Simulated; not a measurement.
# The cost of calculations on CH3F4OTa

CH3F4OTa has 10 atoms, and is taken here as neutral and with spin multiplicity 1. A run at the CCSD(T)/def2-SVP level (131 basis functions) took 80 s, on 2 threads of an Arm Neoverse V2. Every run below took under five minutes.

Neighbour distances: Ta–F 1.87 to 2.31 Å, Ta–O 1.72 Å, C–F 1.41 Å, C–H 1.10 Å. Single points, run with an electronic-structure code. Settings: core potential. Each run used 2 threads of an Arm Neoverse V2.
- MP2 (def2-TZVPP, 284 functions; 6 frozen orbitals): 11 s; energy −570.97610 hartree, correlation energy −1.83506 hartree
- CCSD(T) (def2-SVP, 131 functions; 6 frozen orbitals): 80 s; energy −569.88663 hartree, correlation energy −1.41835 hartree

No ratio is drawn from the two times, since the runs differ in settings.

The CCSD(T)/def2-SVP run was launched with `dft run input.yaml --threads 2 --pin off --max-ram 6090MiB --events-out events.jsonl --progress --plain --runs-dir runs`.

Times are wall-clock times, each measured once on a host shared with other jobs, which makes it rough. The times of the program are those of a development build of December 2026. Unless noted, its times include a search for a lower state from other starts. Results belong to these settings; their convergence is not shown here.
